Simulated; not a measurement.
# How long does RPA@PBE take for Ag5Se?

Ag5Se has 6 atoms, and is taken here with a charge of −1 and with spin multiplicity 1. A run at the RPA@PBE/def2-TZVPD level (257 basis functions) finished in 27 s, on 4 threads of an Arm Neoverse V1, building on an earlier run.

Neighbour distances: Ag–Ag 2.66 to 2.92 Å, Ag–Se 2.48 Å. Single points, run with an electronic-structure code. Settings: no search from other starts. Each run used 4 threads of an Arm Neoverse V1.

| Method | Basis | Energy (hartree) | Correlation energy (hartree) | HOMO–LUMO gap (eV) | Wall time | Notes |
| --- | --- | --- | --- | --- | --- | --- |
| PBE-D4 | def2-TZVPD (257 functions) | −3136.52064 | – | 1.18 | 9.5 s | core potential; started from an earlier run; also forces |
| B97M-V | def2-TZVPD (257 functions) | −3136.31256 | – | 1.37 | 32 s | core potential; started from an earlier run |
| r²SCAN-D4 | def2-TZVPD (257 functions) | −3137.03958 | – | 1.41 | 18 s | core potential; started from an earlier run |
| HF | STO-3G (153 functions) | −28106.51680 | – | 7.36 | 27 s |  |
| HSE06-D4 | def2-TZVPD (257 functions) | −3136.47612 | – | 1.87 | 16 s | core potential; started from an earlier run |
| LC-ωPBE | def2-TZVPD (257 functions) | −3136.50164 | – | 6.23 | 10 s | core potential; started from an earlier run |
| PBE0-D4 | def2-TZVPD (257 functions) | −3136.47650 | – | 2.56 | 20 s | core potential; started from an earlier run |
| MP2 | def2-TZVPD (257 functions) | −3133.37212 | −2.78870 | – | 16 s | 9 frozen orbitals; core potential; started from an earlier run |
| RPA@PBE | def2-TZVPD (257 functions) | −3134.06757 | −3.62739 | – | 27 s | 9 frozen orbitals; core potential; started from an earlier run |

No ratio to PBE-D4/def2-TZVPD is drawn for the higher levels, since the runs differ in settings. The highest filled level lies above zero in at least one run, where the extra charge is then held only by the finite basis.

The RPA@PBE/def2-TZVPD run was launched with `dft run in.yaml --threads 4 --pin off --events-out ev --progress --plain --max-ram 4787MiB`.

Each time is the wall time of a single run on a shared host, where other jobs can slow it. The program was a development build of December 2026, and later builds may differ in speed. The results hold for the settings shown, and need not be converged.
